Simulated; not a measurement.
# Si12SO23 at 3 levels of theory: results, times and hardware

The system is a supercell of composition Si12SO23 with a charge of +1 per cell. A run at the HSE06 level (36 atoms, 1×1×1 shifted k mesh) needed 72 s, on 8 threads of an Arm Neoverse V1, building on an earlier run.

Cell: 36 atoms, edges of 7.454, 7.454 and 10.042 Å, angles of 70.3°, 70.3° and 71.4°, 13.36 Å³ per atom. Single points with forces, computed with an electronic-structure code. Settings: a 1×1×1 shifted k mesh; spin-polarised; total moment held. Hardware for each run: 8 threads of an Arm Neoverse V1.

| Method | Basis | Gap (eV) | Largest force (eV/Å) | Net moment (μB) | Wall time | Notes |
| --- | --- | --- | --- | --- | --- | --- |
| PBE | PAW (an earlier set), 550 eV | 0.78 | 0.017 | 1.00 | 10 s |  |
| r²SCAN | PAW (an earlier set), 500 eV | 1.26 | 0.452 | 1.00 | 15 s |  |
| HSE06 | PAW (an earlier set), 420 eV | 2.39 | 0.707 | 1.00 | 72 s | started from an earlier run; also populations, field gradients and analysis of states |

No ratio to PBE is drawn for r²SCAN or HSE06, since the runs differ in settings.

The HSE06 run was launched with `dft run input.yaml --threads 8 --pin off --max-ram 18841MiB --backend cpu --events-out ev --progress --plain --runs-dir out`.

Times are wall-clock times, each measured once on a host shared with other jobs, which makes it rough. The times of the program are those of a development build of December 2026. With spin, its times can include a search for a lower state. Gaps lie between the cell's highest filled and lowest empty level on the k mesh. The 1×1×1 mesh is coarse, and a denser one would cost more. The results hold for the settings shown, and need not be converged.
